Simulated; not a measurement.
# Mo31S63F at 3 levels of theory: results, times and hardware

The system is a supercell of composition Mo31S63F with a charge of −3 per cell. A run at the HSE06 level (95 atoms, 1×1×1 shifted k mesh) finished in 2.1 min, on one NVIDIA H100 GPU and 4 threads of an AMD EPYC 7R13 (Zen 3), building on an earlier run.

Cell: 95 atoms, edges of 12.489, 12.489 and 12.083 Å, angles of 90°, 90° and 120°, 17.18 Å³ per atom. Single points with forces, run with an electronic-structure code. Settings: spin-polarised; total moment held. Each run used one NVIDIA H100 GPU and 4 threads of an AMD EPYC 7R13 (Zen 3).

| Method | Basis | k mesh | Gap (eV) | Largest force (eV/Å) | Net moment (μB) | Wall time | Notes |
| --- | --- | --- | --- | --- | --- | --- | --- |
| PBE | PAW (an earlier set), 420 eV | 2×2×2 shifted | 0.08 | 0.077 | 2.00 | 42 s | started from an earlier run; also populations, field gradients and analysis of states |
| r²SCAN | PAW (an earlier set), 500 eV | 1×1×1 shifted | 0.32 | 0.222 | 2.00 | 12 s |  |
| HSE06 | PAW (an earlier set), 420 eV | 1×1×1 shifted | 0.70 | 0.585 | 2.00 | 2.1 min | started from an earlier run; also populations, field gradients and analysis of states |

No ratio to PBE is drawn for r²SCAN or HSE06, since the runs differ in settings.

Each time is the wall time of a single run on a host shared with other jobs, which makes it rough. Other jobs may have used the GPU too. The program was a development build of December 2026, and later builds may differ in speed. With spin, its times can include a search for a lower state. Gaps lie between the cell's highest filled and lowest empty level on the k mesh. Results belong to these settings; their convergence is not shown here.
